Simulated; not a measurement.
# Timings for C2H5GaO: LDA and B3LYP5

C2H5GaO has 9 atoms, and is taken here with a charge of +1 and with spin multiplicity 2. A run at the B3LYP5/def2-mTZVP level (113 basis functions) needed 14 s, on 2 threads of an Intel Xeon 6975P-C (Granite Rapids). Every run below took under a minute.

Neighbour distances: Ga–C 2.00 Å, C–O 1.43 Å, Ga–H 1.56 Å, C–H 1.10 Å. Single point, run with an electronic-structure code. Settings: def2-mTZVP (113 functions); unrestricted. B3LYP5 took 14 s on 2 threads of an Intel Xeon 6975P-C (Granite Rapids). Result: energy −2078.77177 hartree.

Another geometry was used too. Neighbour distances: Ga–C 1.93 to 2.04 Å, C–O 1.37 to 1.45 Å, Ga–H 1.54 Å, C–H 1.06 to 1.15 Å. The geometry need not be a minimum. Single point with forces, computed with an electronic-structure code. Settings: aug-cc-pVDZ (150 functions); unrestricted; no search from other starts. LDA took 2.2 s on 2 threads of an Intel Xeon 6975P-C (Granite Rapids). Result: energy −2074.55509 hartree.

The B3LYP5/def2-mTZVP run was launched with `dft run in.yaml --threads 2 --pin off --events-out ev --progress --plain --max-ram 4352MiB`.

Each time is the wall time of a single run on a shared host, where other jobs can slow it. The program was a development build of December 2026, and later builds may differ in speed. Unless noted, its times include a search for a lower state from other starts. The results hold for the settings shown, and need not be converged.
